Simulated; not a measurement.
# How long does r²SCAN take for Ga2BSiH2F?

Ga2BSiH2F has 7 atoms, and is taken here as neutral and with spin multiplicity 1. A run at the r²SCAN-D4/def2-SVP level (120 basis functions) finished in 2.7 s, on 2 threads of an Intel Xeon Platinum 8259CL (Cascade Lake). Every run below took under ten seconds.

Neighbour distances include: Ga–Si 2.74 Å, Ga–F 1.98 Å, Ga–B 2.23 Å, B–Si 1.86 Å. No bond of normal length joins Ga2BSiHF and H, which come within 1.98 Å. Single points, computed with an electronic-structure code. Each run used 2 threads of an Intel Xeon Platinum 8259CL (Cascade Lake).
- r²SCAN-D4 (def2-SVP, 120 functions; no search from other starts): 2.7 s; energy −4264.21055 hartree, HOMO–LUMO gap 0.97 eV
- HF (STO-3G, 57 functions): 7.2 s; energy −4210.55067 hartree

No ratio is drawn from the two times, since the runs differ in settings.

The r²SCAN-D4/def2-SVP run was launched with `dft run input.yaml --threads 2 --pin off --max-ram 4350MiB --events-out events.jsonl --progress --plain --runs-dir runs`.

Each time is the wall time of a single run on a host shared with other jobs, which makes it rough. The times of the program are those of a development build of December 2026. Unless noted, its times include a search for a lower state from other starts. Results belong to these settings; their convergence is not shown here.
